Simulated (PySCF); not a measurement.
# The cost of calculations on C15H15Er

C15H15Er has 31 atoms, and is taken here as neutral and with spin multiplicity 1. A run at the ωB97X level (318 basis functions) needed 61 s in PySCF, on 8 threads of an Arm Neoverse V1, building on an earlier run. Every run below took under five minutes.

Neighbour distances: Er–C 2.67 to 2.72 Å, C–C 1.41 to 1.42 Å, C–H 1.09 Å. Single points with forces, run with PySCF 2.14.0. Settings: Er lcecp-1-SVP with ECP57, C def2-SVP, H def2-SVP (318 functions); density fitting; 11 f electrons in the core, outside the multiplicity; started from an earlier run. Each run used 8 threads of an Arm Neoverse V1.
- BLYP: 36 s; energy −618.18206 hartree, HOMO–LUMO gap 2.46 eV
- BP86: 36 s; energy −618.57305 hartree, HOMO–LUMO gap 2.55 eV
- HF: 27 s; energy −614.19645 hartree, HOMO–LUMO gap 8.98 eV
- ωB97X: 61 s; energy −618.38968 hartree, HOMO–LUMO gap 8.14 eV

No ratio to BLYP is drawn for ωB97X, because of a start from an earlier run.

The ωB97X run was launched with `OMP_NUM_THREADS=8 python run.py`.

Times are wall-clock times, each measured once on a host shared with other jobs, which makes it rough. Results belong to these settings; their convergence is not shown here.
